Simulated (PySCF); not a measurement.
# Timings for C7H10OP: PBE0 and B3LYP

C7H10OP (SMILES CC1C[PH+]1c1ccco1) has 19 atoms, and is taken here with a charge of +1 and with spin multiplicity 1. An NMR calculation at the B3LYP/pcSseg-1 level (210 basis functions) finished in 35 s in PySCF, on 1 thread of an Arm Neoverse V1.

Neighbour distances include: C–P 1.75 to 1.82 Å, C–O 1.34 to 1.36 Å, C–C 1.37 to 1.51 Å, P–H 1.41 Å. NMR calculations, run with PySCF 2.14.0 (with in-house routines). Settings: pcSseg-1 (210 functions); density fitting. Hardware for each run: 1 thread of an Arm Neoverse V1.

| Method | Mean C shielding (ppm) | Mean H shielding (ppm) | HOMO–LUMO gap (eV) | Wall time | Notes |
| --- | --- | --- | --- | --- | --- |
| B3LYP | 90.0 | 27.16 | 5.67 | 35 s |  |
| PBE0 | 96.2 | 26.97 | 6.21 | 35 s | continuum solvent, methanol |

No cost ratio is given, since the runs differ in settings.

Each time is the wall time of a single run on a host shared with other jobs, which makes it rough. Results belong to these settings; their convergence is not shown here.
